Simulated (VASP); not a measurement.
# KCd15Se16 at 2 levels of theory: results, times and hardware

The system is a supercell of composition KCd15Se16 with a charge of −1 per cell. A run at the r²SCAN level (32 atoms, 3×3×2 k mesh) took 4.9 min in VASP, on one NVIDIA H100 GPU and 4 MPI ranks on an AMD EPYC 7R13 (Zen 3).

Cell: 32 atoms, edges of 8.600, 8.600 and 14.040 Å, angles of 90°, 90° and 120°, 28.10 Å³ per atom. Single points with forces and stress, computed with VASP 6.6.1. Settings: a 3×3×2 k mesh; no spin polarisation.
- PBE (plane waves to 520 eV with PAW (Cd, K_sv, Se)): 14 min with 4 MPI ranks on an Intel Xeon Platinum 8488C (Sapphire Rapids); largest force 0.032 eV/Å
- r²SCAN (plane waves to 440 eV with PAW (Cd, K_sv, Se); also field gradients): 4.9 min on one NVIDIA H100 GPU and 4 MPI ranks on an AMD EPYC 7R13 (Zen 3); largest force 0.096 eV/Å

No ratio is drawn from the two times, since the runs differ in hardware and settings. The time of r²SCAN includes a first step with PBE, which took 2.4 min. A busy host probably lengthened the run of r²SCAN.

Each step of the r²SCAN run was launched with `mpirun -np 4 vasp_std > vasp.out`.

Each time is the wall time of a single run on a host shared with other jobs, which makes it rough. Other jobs may have used the GPU too. The results hold for the settings shown, and need not be converged.
